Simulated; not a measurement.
# Timings for Nb4N3: PBE and r²SCAN

The system is a crystal of composition Nb4N3. A run at the r²SCAN level (7 atoms, 12×12×12 k mesh) took 3.8 min, on 1 thread of an Intel Xeon Platinum 8259CL (Cascade Lake). Every run below took under five minutes.

Cell: 7 atoms, space group I4/mmm, edges of 5.332 Å, angles of 131.2°, 131.2° and 71.4°, 11.99 Å³ per atom. Single points with forces, stress, bands on a path, DOS, Bader charges and populations, computed with an electronic-structure code. Settings: a 12×12×12 k mesh; no spin polarisation. Hardware for each run: 1 thread of an Intel Xeon Platinum 8259CL (Cascade Lake).

| Method | Basis | Gap (eV) | Pressure (GPa) | Largest force (eV/Å) | Wall time |
| --- | --- | --- | --- | --- | --- |
| PBE | PAW, 420 eV | none | 0.0 | 0.000 | 2.4 min |
| r²SCAN | PAW, 500 eV | none | −2.0 | 0.321 | 3.8 min |

No ratio is drawn from the two times, since the runs differ in settings.

The r²SCAN run was launched with `dft run input.yaml --threads 1 --pin off --max-ram 2560MiB --backend cpu --events-out ev --progress --plain --runs-dir out`.

Times are wall-clock times, each measured once on a host shared with other jobs, which makes it rough. The program was a development build of December 2026, and later builds may differ in speed. Results belong to these settings; their convergence is not shown here.
